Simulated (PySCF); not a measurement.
C2H11NOSi at 9 levels of theory: results, times and hardware

C2H11NOSi has 16 atoms, and is taken here as neutral and with spin multiplicity 1. A run at the CCSD(T)/def2-SVP level (129 basis functions) finished in 2.0 min in PySCF, on 2 threads of an AMD EPYC 7R43 (Zen 3).

Neighbour distances include: Si–N 1.73 Å, C–N 1.45 Å, Si–H 1.48 to 1.49 Å, O–H 0.96 to 0.97 Å. No bond of normal length joins C2H9NSi and H2O, which come within 1.95 Å. Single points, computed with PySCF 2.14.0. Settings: density fitting. Each one ran with 2 threads of an AMD EPYC 7R43 (Zen 3).

Method     Basis                       Energy (hartree)  Correlation energy (hartree)  HOMO–LUMO gap (eV)  Dipole (D)  Wall time  Notes
PBE-D4     def2-TZVPP (320 functions)  −501.98994        –                             5.06                1.99        39 s
SVWN5      def2-TZVPP (320 functions)  −499.45984        –                             4.88                2.07        30 s
r²SCAN-D4  def2-TZVPP (320 functions)  −502.25607        –                             5.74                2.03        71 s
B3LYP-D4   def2-TZVPP (320 functions)  −502.45732        –                             6.78                2.06        29 s
PBE0-D4    def2-TZVPP (320 functions)  −502.04103        –                             7.22                2.07        26 s
ωB97M-V    def2-TZVPP (320 functions)  −502.27304        –                             11.11               2.06        2.7 min
B2PLYP     def2-TZVPP (320 functions)  −502.10824        –                             –                   –           28 s       9 frozen orbitals
MP2        def2-TZVPP (320 functions)  −501.45528        −0.96744                      –                   –           6.9 s      9 frozen orbitals
CCSD(T)    def2-SVP (129 functions)    −500.99667        −0.86230                      –                   –           2.0 min    9 frozen orbitals

With matching settings and hardware, ωB97M-V/def2-TZVPP took about 4.1 times as long as PBE-D4/def2-TZVPP, B2PLYP/def2-TZVPP about 0.72 times and MP2/def2-TZVPP about 0.18 times. A ratio under one can come from fewer iterations or a quieter host. No ratio to PBE-D4/def2-TZVPP is drawn for CCSD(T)/def2-SVP, since the runs differ in settings.

The CCSD(T)/def2-SVP run was launched with:
    python input.py

Each time is the wall time of a single run on a host shared with other jobs, which makes it rough. Results belong to these settings; their convergence is not shown here.
